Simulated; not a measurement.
What LDA and r²SCANh cost for GaGeH5Te

GaGeH5Te has 8 atoms, and is taken here with a charge of +1 and with spin multiplicity 2. A run at the r²SCANh/def2-mTZVP level (123 basis functions) finished in 10 s, on 4 threads of an Arm Neoverse V1. Every run below took under a minute.

Neighbour distances include: Ge–Te 2.57 Å, Ga–Ge 2.45 Å, Te–H 1.66 Å, Ge–H 1.54 Å. Single point with forces, run with an electronic-structure code. Settings: def2-mTZVPP (133 functions); unrestricted; core potential. LDA took 2.8 s on 4 threads of an Arm Neoverse V1. Result: energy −4265.95712 hartree.

Another geometry was used too. Neighbour distances include: Ge–Te 2.58 Å, Ga–Ge 2.42 Å, Te–H 1.66 Å, Ge–H 1.56 Å. The geometry need not be a minimum. Single point with forces, run with an electronic-structure code. Settings: def2-mTZVP (123 functions); unrestricted; density fitting; core potential. r²SCANh took 10 s on 4 threads of an Arm Neoverse V1. Result: energy −4272.62790 hartree.

The r²SCANh/def2-mTZVP run was launched with:
    dft run in.yaml --threads 4 --pin off --events-out ev --progress --plain --max-ram 10444MiB

Times are wall-clock times, each measured once on a host shared with other jobs, which makes it rough. The times of the program are those of a development build of December 2026. Unless noted, its times include a search for a lower state from other starts. Results belong to these settings; their convergence is not shown here.
